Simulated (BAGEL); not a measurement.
How long does PBE0 take for C2H6BS?

C2H6BS has 10 atoms, and is taken here with a charge of +1 and with spin multiplicity 1. A run at the PBE0/cc-pVDZ level (90 basis functions) needed 25 s in BAGEL, on 1 thread of an Arm Neoverse V1. Every run below took under a minute.

Neighbour distances: B–S 1.80 Å, B–C 1.53 to 1.57 Å, S–H 1.34 Å, C–H 1.09 to 1.10 Å. Single points, computed with BAGEL 1.2.2. Settings: density fitting with qzvpp-jkfit. Hardware for each run: 1 thread of an Arm Neoverse V1.

Method  Basis                   Energy (hartree)  HOMO–LUMO gap (eV)  Wall time
HF      cc-pVDZ (90 functions)  −501.14155        8.61                1.5 s
B3LYP   6-31G* (72 functions)   −502.52503        2.70                11 s
PBE0    cc-pVDZ (90 functions)  −502.25337        3.02                25 s

No ratio to HF/cc-pVDZ is drawn for B3LYP/6-31G* or PBE0/cc-pVDZ, because of different settings or a very short run.

The PBE0/cc-pVDZ run was launched with:
    BAGEL_NUM_THREADS=1 BAGEL job.json > job.out

Each time is the wall time of a single run on a host shared with other jobs, which makes it rough. The results hold for the settings shown, and need not be converged.
